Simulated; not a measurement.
# How long does CCSD(T) take for C4H13AlHfO4?

C4H13AlHfO4 has 23 atoms, and is taken here as neutral and with spin multiplicity 1. A run at the CCSD(T)/def2-TZVPP level finished in 96 s, on one NVIDIA H100 GPU and 4 threads of an AMD EPYC 7R13 (Zen 3). Every run below took under five minutes.

Neighbour distances include: Hf–Al 2.92 Å, Hf–O 1.89 to 2.07 Å, Al–O 1.82 to 2.00 Å, Al–C 1.97 Å. Single points, computed with an electronic-structure code. Settings: def2-TZVPP; core potential. Hardware for each run: one NVIDIA H100 GPU and 4 threads of an AMD EPYC 7R13 (Zen 3).

| Method | Energy (hartree) | Dipole (D) | Wall time | Notes |
| --- | --- | --- | --- | --- |
| PBE-D4 | −751.51470 | 3.34 | 2.6 s | also forces |
| r²SCAN-D4 | −751.92225 | 3.50 | 3.1 s | also forces |
| B3LYP-D4 | −752.24329 | 3.53 | 3.2 s | also forces |
| PBE0-D4 | −751.52679 | 3.54 | 3.4 s | also forces |
| ωB97M-V | −751.88943 | 3.71 | 5.1 s | also forces |
| PBE-QIDH | −751.29009 | – | 3.9 s |  |
| MP2 | −750.52990 | – | 2.5 s |  |
| CCSD(T) | −750.65993 | – | 96 s |  |

No ratio to PBE-D4 is drawn for the higher levels, because of different settings or a GPU on a shared host.

Each time is the wall time of a single run on a host shared with other jobs, which makes it rough. Other jobs may have used the GPU too. The program was a development build of December 2026, and later builds may differ in speed. Unless noted, its times include a search for a lower state from other starts. The results hold for the settings shown, and need not be converged.
